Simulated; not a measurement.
# Timings for Li5Au3: PBE, r²SCAN and more

The system is a crystal of composition Li5Au3. A run at the r²SCAN level (8 atoms, 8×8×8 k mesh) needed 36 s, on 4 threads of an Arm Neoverse V2. Every run below took under a minute.

Cell: 8 atoms, space group Im-3m, edges of 5.426 Å, angles of 109.5°, 15.37 Å³ per atom. Single points with forces and stress, computed with an electronic-structure code. Settings: no spin polarisation.

| Method | Basis | k mesh | Gap (eV) | Pressure (GPa) | Wall time | Hardware | Notes |
| --- | --- | --- | --- | --- | --- | --- | --- |
| LDA | PAW, 420 eV | 8×8×8 | none | −5.0 | 25 s | 4 threads, Arm Neoverse V2 | also bands on a path, DOS, Bader charges, populations and fields on a grid |
| PBE | PAW, 420 eV | 6×6×6 | none | 0.0 | 5.3 s | 1 thread, Arm Neoverse V1 |  |
| r²SCAN | PAW, 500 eV | 8×8×8 | none | −1.2 | 36 s | 4 threads, Arm Neoverse V2 | also bands on a path, DOS, Bader charges, populations and fields on a grid |

No ratio to PBE is drawn for r²SCAN, since the runs differ in hardware and settings.

The r²SCAN run was launched with `dft run input.yaml --threads 4 --pin off --max-ram 8192MiB --backend cpu --events-out ev --progress --plain --runs-dir out`.

Times are wall-clock times, each measured once on a host shared with other jobs, which makes it rough. The times of the program are those of a development build of December 2026. Results belong to these settings; their convergence is not shown here.
